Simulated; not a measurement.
# Timings for AlGeH3ClF: r²SCAN and ωB97

AlGeH3ClF has 7 atoms, and is taken here with a charge of −1 and with spin multiplicity 2. A run at the ωB97/def2-TZVPD level (210 basis functions) took 2.6 min, on 2 threads of an AMD EPYC 7R13 (Zen 3). Every run below took under five minutes.

Neighbour distances: Al–Ge 2.45 Å, Al–Cl 2.09 Å, Al–F 1.64 Å, Ge–H 1.54 Å. Single point, run with an electronic-structure code. Settings: aug-cc-pVDZ (140 functions); unrestricted. r²SCAN+rVV10 took 26 s on 2 threads of an AMD EPYC 7R13 (Zen 3). Result: energy −2881.19481 hartree.

Another geometry was used too. Neighbour distances: Al–Ge 2.75 Å, Al–Cl 2.34 Å, Al–F 1.84 Å, Ge–H 1.72 Å. The geometry need not be a minimum. Single point, computed with an electronic-structure code. Settings: def2-TZVPD (210 functions); unrestricted. ωB97 took 2.6 min on 2 threads of an AMD EPYC 7R13 (Zen 3). Result: energy −2881.59402 hartree.

The ωB97/def2-TZVPD run was launched with `dft run in.yaml --threads 2 --pin off --events-out ev --progress --plain --max-ram 31744MiB --backend cpu`.

Times are wall-clock times, each measured once on a shared host, where other jobs can slow it. The program was a development build of December 2026, and later builds may differ in speed. Unless noted, its times include a search for a lower state from other starts. Results belong to these settings; their convergence is not shown here.
